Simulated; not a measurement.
# OsO4 at 7 levels of theory: results, times and hardware

OsO4 has 5 atoms, and is taken here with a charge of +1 and with spin multiplicity 2. A run at the MP2/def2-QZVPP level (316 basis functions) finished in 59 s, on one NVIDIA H100 GPU and 2 threads of an AMD EPYC 7R13 (Zen 3). Every run below took under five minutes.

Neighbour distances: Os–O 1.69 Å. Single points, run with an electronic-structure code. Settings: unrestricted; core potential.

| Method | Basis | Energy (hartree) | Correlation energy (hartree) | Wall time | Hardware | Notes |
| --- | --- | --- | --- | --- | --- | --- |
| PBE-D4 | def2-TZVPP (180 functions) | −391.11878 | – | 54 s | 2 threads, AMD EPYC 7R13 (Zen 3) |  |
| r²SCAN-D4 | def2-TZVPP (180 functions) | −391.24392 | – | 2.8 min | 2 threads, AMD EPYC 7R13 (Zen 3) |  |
| B3LYP-D4 | def2-TZVPP (180 functions) | −391.32117 | – | 41 s | 2 threads, AMD EPYC 7R13 (Zen 3) |  |
| PBE0-D4 | def2-TZVPP (180 functions) | −390.96177 | – | 31 s | 2 threads, AMD EPYC 7R13 (Zen 3) |  |
| ωB97M-V | def2-TZVPP (180 functions) | −391.08502 | – | 59 s | 2 threads, AMD EPYC 7R13 (Zen 3) |  |
| B2PLYP | def2-TZVPP (180 functions) | −391.00698 | – | 36 s | 2 threads, AMD EPYC 7R13 (Zen 3) | 4 frozen orbitals |
| MP2 | def2-QZVPP (316 functions) | −390.53606 | −1.60254 | 59 s | 1 × NVIDIA H100 + 2 threads, AMD EPYC 7R13 (Zen 3) | 4 frozen orbitals |

No ratio to PBE-D4/def2-TZVPP is drawn for the higher levels, because of different hardware or settings or searches for a lower state. ⟨S²⟩ of the unrestricted determinant reaches 2.09, against 0.75 for a pure spin state.

The MP2/def2-QZVPP run was launched with `dft run in.yaml --threads 2 --pin off --events-out ev --progress --plain --max-ram 22528MiB --backend cuda --devices 0, --max-vram 18GiB`.

Each time is the wall time of a single run on a host shared with other jobs, which makes it rough. Other jobs may have used the GPU too. The times of the program are those of a development build of December 2026. Unless noted, its times include a search for a lower state from other starts. Results belong to these settings; their convergence is not shown here.
